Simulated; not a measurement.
# How long does r²SCAN take for Si2N2H4F2?

Si2N2H4F2 (SMILES N=[Si](F)N[SiH2]F) has 10 atoms, and is taken here as neutral and with spin multiplicity 1. A run at the r²SCAN-D4/def2-SVP level (112 basis functions) took 3.9 s, on 2 threads of an Intel Xeon at 2.5 GHz (Skylake/Cascade Lake). Every run below took under ten seconds.

Neighbour distances: Si–F 1.59 to 1.61 Å, Si–N 1.61 to 1.74 Å, Si–H 1.45 Å, N–H 1.01 Å. Single points, computed with an electronic-structure code. Hardware for each run: 2 threads of an Intel Xeon at 2.5 GHz (Skylake/Cascade Lake).

| Method | Basis | Energy (hartree) | Wall time | Notes |
| --- | --- | --- | --- | --- |
| r²SCAN-D4 | def2-SVP (112 functions) | −890.10139 | 3.9 s | no search from other starts |
| HF | STO-3G (42 functions) | −877.08738 | 0.70 s |  |

No cost ratio is given, since the runs differ in settings.

The r²SCAN-D4/def2-SVP run was launched with `dft run input.yaml --threads 2 --pin off --max-ram 4350MiB --events-out events.jsonl --progress --plain --runs-dir runs`.

Times are wall-clock times, each measured once on a host shared with other jobs, which makes it rough. The program was a development build of December 2026, and later builds may differ in speed. Unless noted, its times include a search for a lower state from other starts. The results hold for the settings shown, and need not be converged.
